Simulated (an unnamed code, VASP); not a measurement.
# Timings for ZnGeS3: PBEsol and r²SCAN

The system is a crystal of composition ZnGeS3. A relaxation of cell and atoms at the r²SCAN+rVV10 level (5 atoms, 6×6×6 k mesh) took 9.2 min in VASP, with 1 MPI rank on an Intel Xeon.

Starting cell: 5 atoms, space group Pm-3m, edges of 4.633 Å, angles of 90°, 19.89 Å³ per atom. Relaxation of cell and atoms, computed with VASP 6.6.1. Settings: plane waves to 550 eV with PAW (Ge_d, S, Zn); a 6×6×6 k mesh; no spin polarisation. r²SCAN+rVV10 took 9.2 min with 1 MPI rank on an Intel Xeon. Result: relaxed volume 20.03 Å³/atom, no gap.

The time of r²SCAN+rVV10 includes a first relaxation with PBE, which took 80 s.

Starting cell: 20 atoms, space group P1, edges of 6.489, 6.569 and 9.348 Å, angles of 90.4°, 89.5° and 90.6°, 19.92 Å³ per atom. Relaxation of cell and atoms, run with the unnamed code. Settings: plane waves to 420 eV with PAW; a 4×4×2 k mesh; no spin polarisation; PBEsol. Result: relaxed volume 21.25 Å³/atom, gap 1.44 eV.

Each step of the r²SCAN+rVV10 run was launched with `mpirun -np 1 vasp_std > vasp.out`.

Times are wall-clock times, each measured once on a shared host, where other jobs can slow it. The unnamed code was a development build of December 2026. Gaps are read on the k mesh, which can miss the band edges. Results belong to these settings; their convergence is not shown here.
